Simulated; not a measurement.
# What r²SCAN and CCSD(T) cost for Si3H3Br

Si3H3Br (SMILES [SiH2]=[Si]=[SiH]Br) has 7 atoms, and is taken here as neutral and with spin multiplicity 1. A run at the CCSD(T)/def2-SVP level (101 basis functions) needed 26 s, on 1 thread of an AMD EPYC (Zen 3). Every run below took under a minute.

Neighbour distances: Si–Br 2.26 Å, Si–Si 2.27 to 2.28 Å, Si–H 1.51 Å. Single points, computed with an electronic-structure code. Each one ran with 1 thread of an AMD EPYC (Zen 3).
- PBE0 (def2-TZVPD, 213 functions; also forces): 41 s; energy −3443.76870 hartree, HOMO–LUMO gap 3.67 eV, dipole 1.63 D
- MP2 (def2-TZVPP, 216 functions; 24 frozen orbitals): 32 s; energy −3441.55983 hartree, correlation energy −0.62575 hartree
- CCSD(T) (def2-SVP, 101 functions; 24 frozen orbitals): 26 s; energy −3440.88679 hartree, correlation energy −0.57572 hartree

No ratio to PBE0/def2-TZVPD is drawn for MP2/def2-TZVPP or CCSD(T)/def2-SVP, since the runs differ in settings.

Another geometry was used too. Neighbour distances: Si–Br 2.32 Å, Si–Si 2.22 to 2.23 Å, Si–H 1.47 to 1.48 Å. Single point, run with an electronic-structure code. Settings: def2-SVP (101 functions); no search from other starts. r²SCAN-D4 took 6.0 s on 1 thread of an AMD EPYC (Zen 3). Result: energy −3443.70933 hartree, HOMO–LUMO gap 1.84 eV.

The CCSD(T)/def2-SVP run was launched with `dft run input.yaml --threads 1 --pin off --max-ram 2610MiB --events-out events.jsonl --progress --plain --runs-dir runs`.

Times are wall-clock times, each measured once on a shared host, where other jobs can slow it. The times of the program are those of a development build of December 2026. Unless noted, its times include a search for a lower state from other starts. Results belong to these settings; their convergence is not shown here.
